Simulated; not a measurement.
# What HF and r²SCAN cost for SiHSeO2F

SiHSeO2F (SMILES O=[Si](O)[Se]F) has 6 atoms, and is taken here as neutral and with spin multiplicity 1. A run at the r²SCAN-D4/def2-SVP level (97 basis functions) took 2.8 s, on 1 thread of an Arm Neoverse V2. Every run below took under ten seconds.

Neighbour distances: Si–Se 2.27 Å, Se–F 1.86 Å, Si–O 1.50 to 1.59 Å, O–H 0.96 Å. Single points, computed with an electronic-structure code. Each one ran with 1 thread of an Arm Neoverse V2.
- r²SCAN-D4 (def2-SVP, 97 functions; no search from other starts): 2.8 s; energy −2941.25741 hartree
- HF (STO-3G, 43 functions): 0.30 s; energy −2905.38550 hartree

No cost ratio is given, since the runs differ in settings.

The r²SCAN-D4/def2-SVP run was launched with `dft run input.yaml --threads 1 --pin off --max-ram 2610MiB --events-out events.jsonl --progress --plain --runs-dir runs`.

Times are wall-clock times, each measured once on a host shared with other jobs, which makes it rough. The times of the program are those of a development build of December 2026. Unless noted, its times include a search for a lower state from other starts. Results belong to these settings; their convergence is not shown here.
